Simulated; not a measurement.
# The cost of calculations on RbBiS2

The system is a crystal of composition RbBiS2. A run at the G₀W₀@PBE level (4 atoms, 4×4×4 k mesh) needed 14 min, on 2 threads of an Arm Neoverse N1.

Cell: 4 atoms, space group R-3m, edges of 8.075 Å, angles of 29.8°, 28.88 Å³ per atom. Single points, computed with an electronic-structure code. Settings: no spin polarisation. Each one ran with 2 threads of an Arm Neoverse N1.

| Method | Basis | k mesh | Gap (eV) | Pressure (GPa) | Largest force (eV/Å) | Wall time | Notes |
| --- | --- | --- | --- | --- | --- | --- | --- |
| PBE | PAW, 420 eV | 8×8×8 | 1.38 | 0.9 | 0.074 | 15 s | also forces, stress and bands on a path |
| r²SCAN | PAW, 500 eV | 8×8×8 | 1.68 | 0.0 | 0.003 | 30 s | also forces, stress and bands on a path |
| G₀W₀@PBE | PAW, 420 eV | 4×4×4 | 1.99 | – | – | 14 min | 344 empty bands; screening to 120 eV; contour deformation |

No ratio to PBE is drawn for r²SCAN or G₀W₀@PBE, since the runs differ in settings. The 1.99 eV of G₀W₀@PBE is a quasiparticle gap; its starting point has 1.37 eV.

Starting cell: 4 atoms, space group R-3m, edges of 8.108 Å, angles of 30°, 29.47 Å³ per atom. Relaxations of cell and atoms, run with an electronic-structure code. Settings: a 6×6×6 k mesh; no spin polarisation. Each one ran with 2 threads of an Arm Neoverse N1.

| Method | Basis | Relaxed volume (Å³/atom) | Gap (eV) | Wall time | Notes |
| --- | --- | --- | --- | --- | --- |
| PBEsol | PAW, 420 eV | 28.03 | 1.33 | 21 s |  |
| r²SCAN | PAW, 500 eV | 28.88 | 1.70 | 70 s | also fields on a grid |

No cost ratio is given, since the runs differ in settings.

The G₀W₀@PBE run was launched with `dft run input.yaml --threads 2 --pin off --max-ram 2211MiB --backend cpu --events-out ev --progress --plain --runs-dir out`.

Each time is the wall time of a single run on a shared host, where other jobs can slow it. The times of the program are those of a development build of December 2026. Gaps are read on the k mesh, which can miss the band edges. The results hold for the settings shown, and need not be converged.
